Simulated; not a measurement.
# How long does HSE06 take for CaIn15P15?

The system is a supercell of composition CaIn15P15 with a charge of +1 per cell. A run at the HSE06 level (31 atoms, 1×1×1 shifted k mesh) needed 61 s, on 8 threads of an Intel Xeon 6975P-C (Granite Rapids), building on an earlier run. Every run below took under five minutes.

Cell: 31 atoms, edges of 10.233 Å, angles of 109.5°, 26.61 Å³ per atom. Single points with forces, run with an electronic-structure code. Settings: a 1×1×1 shifted k mesh; spin-polarised; total moment held. Each run used 8 threads of an Intel Xeon 6975P-C (Granite Rapids).
- LDA (plane waves to 420 eV with PAW (an earlier set)): 5.5 s; gap 0.26 eV, largest force 0.188 eV/Å, net moment 1.00 μB
- PBE (plane waves to 550 eV with PAW (an earlier set)): 7.6 s; gap 0.43 eV, largest force 0.017 eV/Å, net moment 1.00 μB
- r²SCAN (plane waves to 500 eV with PAW (an earlier set)): 11 s; gap 0.68 eV, largest force 0.176 eV/Å, net moment 1.00 μB
- HSE06 (plane waves to 420 eV with PAW (an earlier set); started from an earlier run; also populations, field gradients and analysis of states): 61 s; largest force 0.219 eV/Å

No ratio to PBE is drawn for r²SCAN or HSE06, since the runs differ in settings. At one k point in this cell, the results of HSE06 may be off.

The HSE06 run was launched with `dft run input.yaml --threads 8 --pin off --max-ram 19783MiB --backend cpu --events-out ev --progress --plain --runs-dir out`.

Each time is the wall time of a single run on a host shared with other jobs, which makes it rough. The program was a development build of December 2026, and later builds may differ in speed. With spin, its times can include a search for a lower state. Gaps lie between the cell's highest filled and lowest empty level on the k mesh. The 1×1×1 mesh is coarse, and a denser one would cost more. The results hold for the settings shown, and need not be converged.
